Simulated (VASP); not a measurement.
# Timings for B6Si: PBE and r²SCAN

The system is a crystal of composition B6Si. A run at the r²SCAN level (7 atoms, 12×12×6 k mesh) needed 5.7 min in VASP, with 1 MPI rank on an AMD EPYC (Zen 5). Every run below took under ten minutes.

Cell: 7 atoms, space group P6/mmm, edges of 3.385, 3.385 and 6.572 Å, angles of 90°, 90° and 120°, 9.31 Å³ per atom. Single points with forces and stress, computed with VASP 6.6.1. Settings: a 12×12×6 k mesh; no spin polarisation. Hardware for each run: 1 MPI rank on an AMD EPYC (Zen 5).
- PBE (plane waves to 500 eV with PAW (B, Si)): 63 s; no gap, pressure 0.0 GPa, largest force 0.000 eV/Å
- r²SCAN (plane waves to 550 eV with PAW (B, Si)): 5.7 min; no gap, pressure −1.8 GPa, largest force 0.022 eV/Å

No ratio is drawn from the two times, since the runs differ in settings. The time of r²SCAN includes a first step with PBE, which took 69 s.

Each step of the r²SCAN run was launched with `mpirun -np 1 vasp_std > vasp.out`.

Each time is the wall time of a single run on a shared host, where other jobs can slow it. The results hold for the settings shown, and need not be converged.
